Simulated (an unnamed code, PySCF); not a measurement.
# C3H5FO3S at 3 levels of theory: results, times and hardware

C3H5FO3S (SMILES O=S1(=O)OCCC1F) has 13 atoms, and is taken here as neutral and with spin multiplicity 1.

Neighbour distances include: S–O 1.42 to 1.62 Å, C–S 1.86 Å, C–F 1.36 Å, C–O 1.41 Å. Single points, run with the unnamed code. Hardware for each run: 4 threads of an Arm Neoverse V1.

| Method | Basis | Energy (hartree) | Wall time | Notes |
| --- | --- | --- | --- | --- |
| r²SCAN-D4 | def2-SVP (141 functions) | −840.24333 | 2.2 s | no search from other starts |
| HF | STO-3G (49 functions) | −827.46479 | 0.22 s |  |

No ratio is drawn from the two times, since the runs differ in settings.

Neighbour distances include: S–O 1.42 to 1.62 Å, C–S 1.86 Å, C–F 1.36 Å, C–O 1.41 Å. TDDFT calculation with polarisability and fields on a grid, run with PySCF 2.14.0 (with in-house routines). Settings: def2-SVPD (219 functions); density fitting; PBE0 (6 singlets and 2 triplets). Result: lowest singlet excitation 7.58 eV, HOMO–LUMO gap 8.83 eV.

The r²SCAN-D4/def2-SVP run was launched with `dft run input.yaml --threads 4 --pin off --max-ram 7830MiB --events-out events.jsonl --progress --plain --runs-dir runs`.

Each time is the wall time of a single run on a shared host, where other jobs can slow it. The unnamed code was a development build of December 2026, and later builds may differ in speed. Unless noted, its times include a search for a lower state from other starts. Results belong to these settings; their convergence is not shown here.
